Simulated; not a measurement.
# CHSe at 10 levels of theory: results, times and hardware

CHSe has 3 atoms, and is taken here as neutral and with spin multiplicity 4, which need not be its ground state. A run at the CCSD(T)/def2-QZVPP level (176 basis functions) took 71 s, on 1 thread of an Arm Neoverse V2.

Neighbour distances: C–Se 1.84 Å, Se–H 1.48 Å. Single points, run with an electronic-structure code. Settings: def2-QZVPP (176 functions). Each run used 1 thread of an Arm Neoverse V2.

| Method | Energy (hartree) | Correlation energy (hartree) | Wall time | Notes |
| --- | --- | --- | --- | --- |
| BLYP | −2440.11176 | – | 11 s | unrestricted |
| PBE | −2439.67639 | – | 11 s | unrestricted |
| B97M-V | −2439.64808 | – | 35 s | unrestricted |
| r²SCAN | −2440.06123 | – | 20 s | unrestricted |
| HF | −2438.18632 | – | 4.6 s | unrestricted |
| B3LYP | −2440.12187 | – | 13 s | unrestricted |
| PBE0 | −2439.75583 | – | 13 s | unrestricted |
| ωB97M-V | −2439.92756 | – | 19 s | unrestricted |
| B2PLYP | −2439.63718 | – | 11 s | 15 frozen orbitals; unrestricted |
| CCSD(T) | −2438.47244 | −0.29065 | 71 s | 15 frozen orbitals; restricted open-shell |

No ratio to PBE is drawn for the higher levels, because of different settings or searches for a lower state.

The CCSD(T) run was launched with `dft run in.yaml --threads 1 --pin off --events-out ev --progress --plain --max-ram 2393MiB`.

Times are wall-clock times, each measured once on a host shared with other jobs, which makes it rough. The times of the program are those of a development build of December 2026. Unless noted, its times include a search for a lower state from other starts. The results hold for the settings shown, and need not be converged.
